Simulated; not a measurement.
# ZrTi3O8 at 4 levels of theory: results, times and hardware

The system is a crystal of composition ZrTi3O8. A run at the HSE06 level (12 atoms, 4×4×2 k mesh) needed 71 s, on one NVIDIA H100 GPU and 2 threads of an AMD EPYC 7R13 (Zen 3). Every run below took under five minutes.

Cell: 12 atoms, space group Cm, edges of 5.631, 5.631 and 7.665 Å, angles of 109.6°, 109.6° and 39.9°, 12.15 Å³ per atom. Single points with forces, stress and bands on a path, run with an electronic-structure code. Settings: no spin polarisation. Each one ran with one NVIDIA H100 GPU and 2 threads of an AMD EPYC 7R13 (Zen 3).

| Method | Basis | k mesh | Gap (eV) | Pressure (GPa) | Largest force (eV/Å) | Wall time | Notes |
| --- | --- | --- | --- | --- | --- | --- | --- |
| PBE | PAW, 420 eV | 8×8×4 | 2.32 | 4.1 | 0.140 | 7.0 s | also fields on a grid |
| r²SCAN | PAW, 500 eV | 8×8×4 | 2.70 | 0.0 | 0.005 | 13 s | also fields on a grid |
| HSE06 | PAW, 420 eV | 4×4×2 | 3.81 | −2.4 | 0.184 | 71 s |  |
| PBE0 | PAW, 420 eV | 4×4×2 | 4.57 | −2.5 | 0.185 | 65 s |  |

No ratio to PBE is drawn for r²SCAN, HSE06 or PBE0, since the runs differ in settings.

Starting cell: 12 atoms, space group Cm, edges of 5.676, 5.676 and 7.725 Å, angles of 109.6°, 109.6° and 39.9°, 12.42 Å³ per atom. Relaxation of cell and atoms, computed with an electronic-structure code. Settings: plane waves to 500 eV with PAW; a 6×6×4 k mesh; no spin polarisation. r²SCAN took 37 s on one NVIDIA H100 GPU and 2 threads of an AMD EPYC 7R13 (Zen 3). Result: relaxed volume 12.15 Å³/atom, gap 2.70 eV.

Times are wall-clock times, each measured once on a host shared with other jobs, which makes it rough. Other jobs may have used the GPU too. The program was a development build of December 2026, and later builds may differ in speed. Gaps are read on the k mesh, which can miss the band edges. Results belong to these settings; their convergence is not shown here.
